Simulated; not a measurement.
# GeIF2: results and run times by method

GeIF2 (SMILES [F][Ge]([F])[I]) has 4 atoms, and is taken here as neutral and with spin multiplicity 4, which need not be its ground state. A run at the ωB97X-V/ANO-RCC-VTZP level (171 basis functions) needed 41 s, on 4 threads of an Arm Neoverse V1.

Neighbour distances: Ge–I 2.53 Å, Ge–F 1.73 Å. Single points with forces, computed with an electronic-structure code. Settings: unrestricted. Hardware for each run: 4 threads of an Arm Neoverse V1.

| Method | Basis | Energy (hartree) | Dipole (D) | Wall time | Notes |
| --- | --- | --- | --- | --- | --- |
| ωB97X | def2-SVPD (119 functions) | −2573.89649 | 4.12 | 26 s | core potential |
| ωB97X-V | ANO-RCC-VTZP (171 functions) | −9413.74275 | 4.50 | 41 s | no search from other starts |

No cost ratio is given, since the runs differ in settings.

The ωB97X-V/ANO-RCC-VTZP run was launched with `dft run in.yaml --threads 4 --pin off --events-out ev --progress --plain --max-ram 10444MiB`.

Times are wall-clock times, each measured once on a shared host, where other jobs can slow it. The times of the program are those of a development build of December 2026. Unless noted, its times include a search for a lower state from other starts. Results belong to these settings; their convergence is not shown here.
